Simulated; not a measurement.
# How long does r²SCAN take for CdSe?

The system is a crystal of composition CdSe. A run at the r²SCAN level (12 atoms, 4×4×4 k mesh) finished in 7.2 min, on 1 thread of an Arm Neoverse V1. Every run below took under ten minutes.

Cell: 12 atoms, space group Pm-3n, edges of 7.617 Å, angles of 90°, 36.82 Å³ per atom. Single points with forces and stress, computed with an electronic-structure code. Settings: no spin polarisation.
- LDA (plane waves to 420 eV with PAW; 4×4×4 mesh; also bands on a path, DOS and populations): 65 s on 4 threads of an Arm Neoverse V2; gap 0.41 eV, pressure −3.3 GPa
- PBE (plane waves to 420 eV with PAW; 2×2×2 mesh): 3.1 s on 4 threads of an Arm Neoverse V2; gap 0.63 eV, pressure 0.0 GPa
- r²SCAN (plane waves to 500 eV with PAW; 4×4×4 mesh; also bands on a path, DOS, populations and fields on a grid): 7.2 min on 1 thread of an Arm Neoverse V1; gap 1.14 eV, pressure −1.0 GPa

No ratio to PBE is drawn for r²SCAN, since the runs differ in hardware and settings.

The r²SCAN run was launched with `dft run input.yaml --threads 1 --pin off --max-ram 2560MiB --backend cpu --events-out ev --progress --plain --runs-dir out`.

Times are wall-clock times, each measured once on a shared host, where other jobs can slow it. The program was a development build of December 2026, and later builds may differ in speed. Gaps are read on the k mesh, which can miss the band edges. Results belong to these settings; their convergence is not shown here.
